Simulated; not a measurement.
# C2H7As: results and run times by method

C2H7As has 10 atoms, and is taken here as neutral and with spin multiplicity 1. A run at the CCSD(T)/def2-TZVPP level (208 basis functions) took 18 s, on 4 threads of an AMD EPYC 9R45 (Zen 5), building on an earlier run.

Neighbour distances: C–As 1.98 Å, C–C 1.52 Å, As–H 1.53 Å, C–H 1.10 Å. Single points, computed with an electronic-structure code. Settings: no search from other starts. Hardware for each run: 4 threads of an AMD EPYC 9R45 (Zen 5).

| Method | Basis | Energy (hartree) | Correlation energy (hartree) | HOMO–LUMO gap (eV) | Wall time | Notes |
| --- | --- | --- | --- | --- | --- | --- |
| PBE-D4 | def2-TZVP (152 functions) | −2315.86560 | – | 5.59 | 0.45 s | started from an earlier run |
| r²SCAN-D4 | def2-TZVP (152 functions) | −2316.25574 | – | 6.22 | 0.75 s | started from an earlier run |
| HF | 6-31G (59 functions) | −2313.60200 | – | 13.47 | 0.15 s |  |
| B3LYP-D4 | def2-TZVP (152 functions) | −2316.37905 | – | 7.04 | 0.55 s | started from an earlier run |
| HSE06-D4 | def2-TZVP (152 functions) | −2315.94409 | – | 6.73 | 0.65 s | started from an earlier run |
| ωB97M-V | def2-TZVP (152 functions) | −2316.12948 | – | 11.31 | 1.5 s | started from an earlier run |
| PBE-QIDH | def2-TZVP (152 functions) | −2315.60388 | – | – | 0.95 s | 11 frozen orbitals; started from an earlier run |
| MP2 | def2-TZVP (152 functions) | −2314.64339 | −0.61639 | – | 0.50 s | 11 frozen orbitals; started from an earlier run |
| RPA@PBE | def2-TZVP (152 functions) | −2315.00630 | −1.02090 | – | 0.80 s | 11 frozen orbitals; started from an earlier run |
| CCSD(T) | def2-TZVPP (208 functions) | −2314.72817 | −0.69913 | – | 18 s | 11 frozen orbitals; started from an earlier run |

No ratio to PBE-D4/def2-TZVP is drawn for the higher levels, because of different settings or a start from an earlier run.

The CCSD(T)/def2-TZVPP run was launched with `dft run in.yaml --threads 4 --pin off --events-out ev --progress --plain --max-ram 3916MiB`.

Times are wall-clock times, each measured once on a host shared with other jobs, which makes it rough. The program was a development build of December 2026, and later builds may differ in speed. Results belong to these settings; their convergence is not shown here.
